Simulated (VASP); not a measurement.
# Timings for NdCo3: PBE and r²SCAN

The system is a crystal of composition NdCo3. A run at the r²SCAN level (4 atoms, 8×8×8 k mesh) needed 17 min in VASP, with 1 MPI rank on an Intel Xeon.

Cell: 4 atoms, space group Pm-3m, edges of 3.827 Å, angles of 90°, 14.02 Å³ per atom. Single points with fields on a grid, computed with VASP 6.6.1. Settings: an 8×8×8 k mesh.

| Method | Basis | Gap (eV) | Pressure (GPa) | Net moment (μB) | Wall time | Hardware | Notes |
| --- | --- | --- | --- | --- | --- | --- | --- |
| PBE | PAW (Co, Nd), 600 eV | none | −7.8 | – | 1.7 min | 1 MPI rank, AMD EPYC (Zen 5) | no spin polarisation |
| r²SCAN | PAW (Co, Nd), 800 eV | none | 5.2 | 0.34 | 17 min | 1 MPI rank, Intel Xeon | spin-polarised; also populations |

No cost ratio is given, since the runs differ in hardware and settings. The time of r²SCAN includes a first step with PBE, which took 6.1 min.

Each step of the r²SCAN run was launched with `mpirun -np 1 vasp_std > vasp.out`.

Each time is the wall time of a single run on a shared host, where other jobs can slow it. Some runs may not have reached the lowest state. Results belong to these settings; their convergence is not shown here.
